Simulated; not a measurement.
# The cost of calculations on CH6B2OS

CH6B2OS (SMILES BOCBS) has 11 atoms, and is taken here as neutral and with spin multiplicity 1. A run at the CCSD(T)/def2-TZVPP level (250 basis functions) finished in 89 s, on 4 threads of an Intel Xeon Platinum 8488C (Sapphire Rapids). Every run below took under five minutes.

Neighbour distances include: B–S 1.77 Å, C–O 1.42 Å, B–O 1.34 Å, B–C 1.56 Å. Single points, computed with an electronic-structure code. Each one ran with 4 threads of an Intel Xeon Platinum 8488C (Sapphire Rapids).

| Method | Basis | Energy (hartree) | Correlation energy (hartree) | HOMO–LUMO gap (eV) | Dipole (D) | Wall time | Notes |
| --- | --- | --- | --- | --- | --- | --- | --- |
| PBE-D4 | def2-TZVPP (250 functions) | −564.56055 | – | 5.04 | 2.05 | 2.6 s | also forces |
| r²SCAN-D4 | def2-TZVPP (250 functions) | −564.82727 | – | 5.68 | 2.09 | 3.8 s | also forces |
| PBE0-D4 | def2-TZVPP (250 functions) | −564.61391 | – | 7.28 | – | 3.0 s |  |
| ωB97M-V | def2-TZVPP (250 functions) | −564.85466 | – | 11.46 | 2.07 | 8.5 s | also forces |
| ωB97X-V | def2-TZVPP (250 functions) | −564.84492 | – | 11.81 | – | 7.0 s |  |
| B2PLYP | def2-TZVPP (250 functions) | −564.68543 | – | – | – | 6.0 s | 9 frozen orbitals |
| MP2 | def2-QZVPP (478 functions) | −564.11433 | −0.84300 | – | – | 23 s | 9 frozen orbitals |
| CCSD(T) | def2-TZVPP (250 functions) | −564.12305 | −0.87082 | – | – | 89 s | 9 frozen orbitals |

With matching settings and hardware, r²SCAN-D4/def2-TZVPP took about 1.5 times as long as PBE-D4/def2-TZVPP, and ωB97M-V/def2-TZVPP about 3.3 times. No ratio to PBE-D4/def2-TZVPP is drawn for the other higher levels, since the runs differ in settings.

The CCSD(T)/def2-TZVPP run was launched with `dft run in.yaml --threads 4 --pin off --events-out ev --progress --plain --max-ram 10444MiB`.

Each time is the wall time of a single run on a host shared with other jobs, which makes it rough. The program was a development build of December 2026, and later builds may differ in speed. Unless noted, its times include a search for a lower state from other starts. Results belong to these settings; their convergence is not shown here.
